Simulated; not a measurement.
Timings for Ga16GeN14: PBE, HSE06 and more

The system is a supercell of composition Ga16GeN14. A run at the HSE06 level (31 atoms, 1×1×1 shifted k mesh) took 8.5 s, on one NVIDIA H100 GPU and 2 threads of an AMD EPYC 7R13 (Zen 3), building on an earlier run. Every run below took under ten seconds.

Cell: 31 atoms, edges of 6.437, 6.437 and 10.487 Å, angles of 90°, 90° and 120°, 12.14 Å³ per atom. Single points with forces, run with an electronic-structure code. Settings: a 1×1×1 shifted k mesh; no spin polarisation. Each one ran with one NVIDIA H100 GPU and 2 threads of an AMD EPYC 7R13 (Zen 3).

Method  Basis                         Gap (eV)  Largest force (eV/Å)  Wall time  Notes
PBE     PAW (an earlier set), 550 eV  1.23      0.030                 2.4 s
r²SCAN  PAW (an earlier set), 500 eV  1.44      0.250                 2.3 s
HSE06   PAW (an earlier set), 420 eV  2.19      0.346                 8.5 s      started from an earlier run; also populations and analysis of states

No ratio to PBE is drawn for r²SCAN or HSE06, since the runs differ in settings. At one k point in this cell, the results of HSE06 may be off.

Each time is the wall time of a single run on a shared host, where other jobs can slow it. Other jobs may have used the GPU too. The times of the program are those of a development build of December 2026. Gaps lie between the cell's highest filled and lowest empty level on the k mesh. The 1×1×1 mesh is coarse, and a denser one would cost more. Results belong to these settings; their convergence is not shown here.
